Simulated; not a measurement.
# GaBSb2: results and run times by method

The system is a crystal of composition GaBSb2. A run at the HSE06 level (4 atoms, 4×4×4 k mesh) finished in 60 s, on 4 threads of an Arm Neoverse N1. Every run below took under five minutes.

Cell: 4 atoms, space group R3m, edges of 7.054 Å, angles of 33.1°, 23.32 Å³ per atom. Single points with forces and stress, computed with an electronic-structure code. Settings: no spin polarisation.
- PBE (plane waves to 420 eV with PAW; 6×6×6 mesh; also fields on a grid): 5.9 s on 4 threads of an Arm Neoverse N1; no gap, pressure 1.7 GPa, largest force 0.223 eV/Å
- r²SCAN (plane waves to 500 eV with PAW; 6×6×6 mesh): 20 s on 2 threads of an Arm Neoverse N1; no gap, pressure 0.0 GPa, largest force 0.001 eV/Å
- HSE06 (plane waves to 420 eV with PAW; 4×4×4 mesh): 60 s on 4 threads of an Arm Neoverse N1; gap 0.23 eV, pressure −0.4 GPa, largest force 0.104 eV/Å

No ratio to PBE is drawn for r²SCAN or HSE06, since the runs differ in hardware or settings.

Starting cell: 4 atoms, space group R3m, edges of 7.234 Å, angles of 33.6°, 25.76 Å³ per atom. Relaxation of cell and atoms, computed with an electronic-structure code. Settings: plane waves to 500 eV with PAW; a 6×6×6 k mesh; no spin polarisation. r²SCAN took 2.8 min on 1 thread of an Arm Neoverse V1. Result: relaxed volume 23.32 Å³/atom, no gap.

The HSE06 run was launched with `dft run input.yaml --threads 4 --pin off --max-ram 3686MiB --backend cpu --events-out ev --progress --plain --runs-dir out`.

Each time is the wall time of a single run on a host shared with other jobs, which makes it rough. The program was a development build of December 2026, and later builds may differ in speed. Gaps are read on the k mesh, which can miss the band edges. Results belong to these settings; their convergence is not shown here.
